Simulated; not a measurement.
# What r²SCAN and CCSD(T) cost for C2H8OSiZn

C2H8OSiZn (SMILES C[SiH2][O][Zn][CH3]) has 13 atoms, and is taken here as neutral and with spin multiplicity 1. A run at the CCSD(T)/def2-SVP level (131 basis functions) finished in 47 s, on 2 threads of an Arm Neoverse V1.

Neighbour distances include: Zn–O 1.78 Å, Zn–C 1.93 Å, Si–O 1.64 Å, Si–C 1.89 Å. Single points, computed with an electronic-structure code. Each run used 2 threads of an Arm Neoverse V1.
- PBE0 (def2-SVPD, 185 functions; also forces): 9.0 s; energy −2224.21378 hartree, HOMO–LUMO gap 7.35 eV, dipole 2.30 D
- MP2 (def2-TZVPP, 311 functions; 13 frozen orbitals): 14 s; energy −2223.70931 hartree, correlation energy −1.56563 hartree
- CCSD(T) (def2-SVP, 131 functions; 13 frozen orbitals): 47 s; energy −2222.61428 hartree, correlation energy −1.00432 hartree

No ratio to PBE0/def2-SVPD is drawn for MP2/def2-TZVPP or CCSD(T)/def2-SVP, since the runs differ in settings.

Another geometry was used too. Neighbour distances include: Zn–O 1.75 Å, Zn–C 1.99 Å, Si–O 1.60 Å, Si–C 1.90 Å. Single point, run with an electronic-structure code. Settings: def2-SVP (131 functions); no search from other starts. r²SCAN-D4 took 3.3 s on 2 threads of an Arm Neoverse V1. Result: energy −2224.60958 hartree.

The CCSD(T)/def2-SVP run was launched with `dft run input.yaml --threads 2 --pin off --max-ram 4350MiB --events-out events.jsonl --progress --plain --runs-dir runs`.

Times are wall-clock times, each measured once on a host shared with other jobs, which makes it rough. The program was a development build of December 2026, and later builds may differ in speed. Unless noted, its times include a search for a lower state from other starts. The results hold for the settings shown, and need not be converged.
